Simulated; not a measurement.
What PBE and RPA@PBE cost for PtBr2

PtBr2 has 3 atoms, and is taken here as neutral and with spin multiplicity 3, which need not be its ground state. A run at the RPA@PBE/def2-TZVP level (136 basis functions) needed 4.6 s, on 4 threads of an Arm Neoverse V1, building on an earlier run. Every run below took under a minute.

Neighbour distances: Pt–Br 2.32 Å. Single points, computed with an electronic-structure code. Settings: def2-TZVP (136 functions); unrestricted; no search from other starts; core potential; started from an earlier run. Hardware for each run: 4 threads of an Arm Neoverse V1.

Method     Energy (hartree)  Correlation energy (hartree)  Wall time  Notes
PBE-D4     −5266.99752       –                             2.6 s
revPBE-D4  −5267.37046       –                             2.7 s
r²SCAN-D4  −5267.74227       –                             11 s
B3LYP-D4   −5267.81466       –                             6.5 s
PBE0-D4    −5267.10936       –                             7.5 s
ωB97M-V    −5267.32002       –                             28 s
PBE-QIDH   −5266.29647       –                             11 s       18 frozen orbitals
MP2        −5264.26486       −0.94251                      9.0 s      18 frozen orbitals
RPA@PBE    −5264.61663       −1.38536                      4.6 s      18 frozen orbitals

No ratio to PBE-D4 is drawn for the higher levels, because of a start from an earlier run.

The RPA@PBE run was launched with:
    dft run in.yaml --threads 4 --pin off --events-out ev --progress --plain --max-ram 3916MiB

Each time is the wall time of a single run on a shared host, where other jobs can slow it. The times of the program are those of a development build of December 2026. The results hold for the settings shown, and need not be converged.
